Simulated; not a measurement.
# What PBE0 and CCSD(T) cost for C2H5KSi

C2H5KSi has 9 atoms, and is taken here as neutral and with spin multiplicity 1. A run at the CCSD(T)/def2-TZVP level (162 basis functions) took 34 s, on 2 threads of an Arm Neoverse V1. Every run below took under a minute.

Neighbour distances include: K–Si 3.02 Å, K–C 2.94 Å, Si–C 1.78 to 1.92 Å, K–H 2.60 Å. Single points, run with an electronic-structure code. Hardware for each run: 2 threads of an Arm Neoverse V1.

| Method | Basis | Energy (hartree) | Correlation energy (hartree) | HOMO–LUMO gap (eV) | Dipole (D) | Wall time | Notes |
| --- | --- | --- | --- | --- | --- | --- | --- |
| PBE0 | def2-TZVPD (198 functions) | −968.24619 | – | 3.34 | 8.85 | 6.9 s | also forces |
| CCSD(T) | def2-TZVP (162 functions) | −967.41808 | −0.69653 | – | – | 34 s | 12 frozen orbitals |

No cost ratio is given, since the runs differ in settings.

The CCSD(T)/def2-TZVP run was launched with `dft run input.yaml --threads 2 --pin off --max-ram 4350MiB --events-out events.jsonl --progress --plain --runs-dir runs`.

Each time is the wall time of a single run on a host shared with other jobs, which makes it rough. The program was a development build of December 2026, and later builds may differ in speed. Unless noted, its times include a search for a lower state from other starts. Results belong to these settings; their convergence is not shown here.
